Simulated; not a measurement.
# What PBE and PBE0 cost for GaN3H6

GaN3H6 has 10 atoms, and is taken here with a charge of +1 and with spin multiplicity 2. A run at the PBE0-D4/def2-TZVP level (177 basis functions) needed 5.5 s, on 4 threads of an Arm Neoverse V2, building on an earlier run. Every run below took under ten seconds.

Neighbour distances: Ga–N 1.82 Å, N–H 1.01 Å. Single points, run with an electronic-structure code. Settings: def2-TZVP (177 functions); unrestricted; no search from other starts; started from an earlier run. Hardware for each run: 4 threads of an Arm Neoverse V2.
- PBE-D4: 2.5 s; energy −2092.06123 hartree
- r²SCAN-D4: 6.0 s; energy −2092.44513 hartree
- PBE0-D4: 5.5 s; energy −2092.09385 hartree

No ratio to PBE-D4 is drawn for r²SCAN-D4 or PBE0-D4, because of a start from an earlier run.

The PBE0-D4 run was launched with `dft run in.yaml --threads 4 --pin off --events-out ev --progress --plain --max-ram 3916MiB`.

Each time is the wall time of a single run on a shared host, where other jobs can slow it. The program was a development build of December 2026, and later builds may differ in speed. The results hold for the settings shown, and need not be converged.
